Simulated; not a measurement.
# Timings for CH5ClO2Si: ωB97X-V and B2PLYP

CH5ClO2Si (SMILES OC(O)([SiH3])Cl) has 10 atoms, and is taken here as neutral and with spin multiplicity 3, which need not be its ground state. A run at the B2PLYP/6-31++G** level (128 basis functions) needed 19 s, on 4 threads of an Arm Neoverse V2. Every run below took under a minute.

Neighbour distances include: C–Cl 1.85 Å, Si–C 1.92 Å, C–O 1.37 Å, Si–H 1.48 Å. Single points, computed with an electronic-structure code. Settings: unrestricted. Hardware for each run: 4 threads of an Arm Neoverse V2.
- ωB97X-V (def2-mTZVP, 126 functions): 25 s; energy −940.89614 hartree
- B2PLYP (6-31++G**, 128 functions; 13 frozen orbitals): 19 s; energy −940.53114 hartree

No cost ratio is given, since the runs differ in settings.

The B2PLYP/6-31++G** run was launched with `dft run in.yaml --threads 4 --pin off --events-out ev --progress --plain --max-ram 10444MiB`.

Times are wall-clock times, each measured once on a shared host, where other jobs can slow it. The times of the program are those of a development build of December 2026. Unless noted, its times include a search for a lower state from other starts. Results belong to these settings; their convergence is not shown here.
